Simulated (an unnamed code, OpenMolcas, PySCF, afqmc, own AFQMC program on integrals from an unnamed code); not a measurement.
# What PBE and full CI cost for AlH

AlH has 2 atoms, and is taken here as neutral and with spin multiplicity 3, which need not be its ground state. A run at the full CI/cc-pVQZ level (89 basis functions) needed 96 s in the unnamed code, on 1 thread of an Intel Xeon at 2.5 GHz.

Neighbour distances: Al–H 1.60 Å. The geometry need not be a minimum. Single points, run with the unnamed code.

| Method | Basis | Energy (hartree) | Correlation energy (hartree) | Wall time | Hardware | Notes |
| --- | --- | --- | --- | --- | --- | --- |
| BLYP | cc-pVQZ (89 functions) | −242.92310 | – | 4.5 s | 1 thread, Intel Xeon at 2.5 GHz | unrestricted |
| PBE | cc-pVQZ (89 functions) | −242.78138 | – | 4.5 s | 1 thread, Intel Xeon at 2.5 GHz | unrestricted |
| r²SCAN | cc-pVQZ (89 functions) | −242.89323 | – | 4.8 s | 1 thread, Intel Xeon at 2.5 GHz | unrestricted |
| HF | cc-pVQZ (89 functions) | −242.42139 | – | 1.4 s | 1 thread, Intel Xeon at 2.5 GHz | unrestricted |
| B3LYP | cc-pVQZ (89 functions) | −242.94251 | – | 5.5 s | 1 thread, Intel Xeon at 2.5 GHz | unrestricted |
| PBE0 | cc-pVQZ (89 functions) | −242.80493 | – | 2.9 s | 1 thread, Intel Xeon at 2.5 GHz | unrestricted |
| ωB97M-V | cc-pVQZ (89 functions) | −242.89127 | – | 6.5 s | 1 thread, Intel Xeon at 2.5 GHz | unrestricted |
| B2PLYP | cc-pVQZ (89 functions) | −242.79968 | – | 3.3 s | 1 thread, Intel Xeon at 2.5 GHz | 5 frozen orbitals; unrestricted |
| MP2 | aug-cc-pVDZ (36 functions) | −242.44708 | −0.03697 | 0.42 s | 1 thread, Arm Neoverse V1 | 5 frozen orbitals; restricted open-shell |
| RPA@PBE | cc-pVQZ (89 functions) | −242.54712 | −0.13967 | 4.0 s | 1 thread, Intel Xeon at 2.5 GHz | 5 frozen orbitals; unrestricted |
| SC-NEVPT2(2,4) | def2-mTZVP (25 functions) | −242.43319 | – | 1.0 s | 1 thread, Intel Xeon at 2.5 GHz | frozen core; restricted open-shell |
| CCSD(T) | cc-pVQZ (89 functions) | −242.48114 | −0.05973 | 8.0 s | 1 thread, Intel Xeon at 2.5 GHz | 5 frozen orbitals; unrestricted |
| CCSD(T) | def2-QZVPP (100 functions) | −242.48192 | −0.05988 | 4.0 s | 1 × NVIDIA H100 + 1 thread, AMD EPYC 7R13 (Zen 3) | 5 frozen orbitals; unrestricted |
| CCSDT(Q) | cc-pVQZ (89 functions) | −242.48174 | −0.06033 | 90 s | 1 thread, Intel Xeon at 2.5 GHz | 5 frozen orbitals; unrestricted |
| full CI | cc-pVQZ (89 functions) | −242.48170 | – | 96 s | 1 thread, Intel Xeon at 2.5 GHz | 5 frozen orbitals; restricted open-shell |

No ratio to PBE/cc-pVQZ is drawn for the higher levels, because of different hardware or settings or searches for a lower state. CCSDT(Q)/cc-pVQZ lies 0.60 millihartree below CCSD(T)/cc-pVQZ.

The geometry is the same as above. Single point, computed with afqmc (an in-house AFQMC program). Settings: cc-pVTZ (48 functions); unrestricted; 4 correlated electrons; integrals made beforehand. AFQMC/CISD (phaseless, with the CISD trial state; statistical error 0.04 millihartree) result: energy −242.47698 hartree.

Another geometry was used too. Neighbour distances: Al–H 1.66 Å. Single points, run with PySCF 2.14.0. Settings: def2-SVP (23 functions); unrestricted. Hardware for each run: 1 thread of an Arm Neoverse V2.

| Method | Energy (hartree) | Correlation energy (hartree) | Dipole (D) | Notes |
| --- | --- | --- | --- | --- |
| PBE | −242.68830 | – | 0.57 |  |
| r²SCAN | −242.80225 | – | 0.75 |  |
| B3LYP | −242.84916 | – | 0.68 |  |
| B2PLYP | −242.70366 | – | – | 5 frozen orbitals |
| MP2 | −242.36171 | −0.03353 | – | 5 frozen orbitals |
| CISD | −242.37491 | −0.04673 | – | 5 frozen orbitals |
| CCSD(T) | −242.37599 | −0.04781 | – | 5 frozen orbitals |
| CCSDT | −242.37641 | −0.04822 | – | 5 frozen orbitals |

No ratio to PBE is drawn for the higher levels, because of a very short run. CCSDT lies 0.42 millihartree below CCSD(T).

The geometry is the same as just above. Single points, run with OpenMolcas 26.06. Settings: 6-311G (24 functions). Each run used 1 thread of an Arm Neoverse V2.

| Method | Energy (hartree) | Dipole (D) | Notes |
| --- | --- | --- | --- |
| PBE | −242.76834 | 0.63 | unrestricted |
| r²SCAN | −242.87832 | 0.82 | unrestricted |
| HF | −242.40143 | 1.22 | unrestricted |
| PBE0 | −242.79072 | 0.75 | unrestricted |
| CCSD(T) | −242.43269 | – | 5 frozen orbitals; restricted open-shell |

The full CI/cc-pVQZ run was launched with `dft run in.yaml --threads 1 --pin off --events-out ev --progress --plain --max-ram 2393MiB`.

Times are wall-clock times, each measured once on a host shared with other jobs, which makes it rough. Other jobs may have used the GPU too. The unnamed code was a development build of December 2026, and later builds may differ in speed. Unless noted, its times include a search for a lower state from other starts. Results belong to these settings; their convergence is not shown here.
